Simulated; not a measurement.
# Timings for C22H13BO9S: PBE, PBE0 and more

C22H13BO9S has 46 atoms, and is taken here with a charge of +1 and with spin multiplicity 2. A run at the PBE0-D4/def2-SVP level (531 basis functions) finished in 11 s, on one NVIDIA H100 GPU and 2 threads of an AMD EPYC 7R13 (Zen 3). Every run below took under a minute.

Neighbour distances include: C–S 1.77 to 1.81 Å, C–O 1.21 to 1.37 Å, B–O 1.45 to 1.50 Å, C–C 1.39 to 1.56 Å. No bond of normal length joins C4BO8 and C18H13OS, which come within 2.27 Å. Single points, run with an electronic-structure code. Settings: def2-SVP (531 functions); unrestricted; no search from other starts; density fitting. Each run used one NVIDIA H100 GPU and 2 threads of an AMD EPYC 7R13 (Zen 3).

| Method | Energy (hartree) | Wall time | Notes |
| --- | --- | --- | --- |
| BLYP-D4 | −1944.59307 | 7.0 s | started from an earlier run |
| PBE-D4 | −1943.02888 | 7.5 s | started from an earlier run |
| PBE0-D4 | −1943.04681 | 11 s |  |

No ratio to PBE-D4 is drawn for PBE0-D4, since the runs differ in settings.

The PBE0-D4 run was launched with `dft run in.yaml --threads 2 --pin off --events-out ev --progress --plain --max-ram 20480MiB --backend cuda --devices 0, --max-vram 18GiB`.

Each time is the wall time of a single run on a shared host, where other jobs can slow it. Other jobs may have used the GPU too. The times of the program are those of a development build of December 2026. Results belong to these settings; their convergence is not shown here.
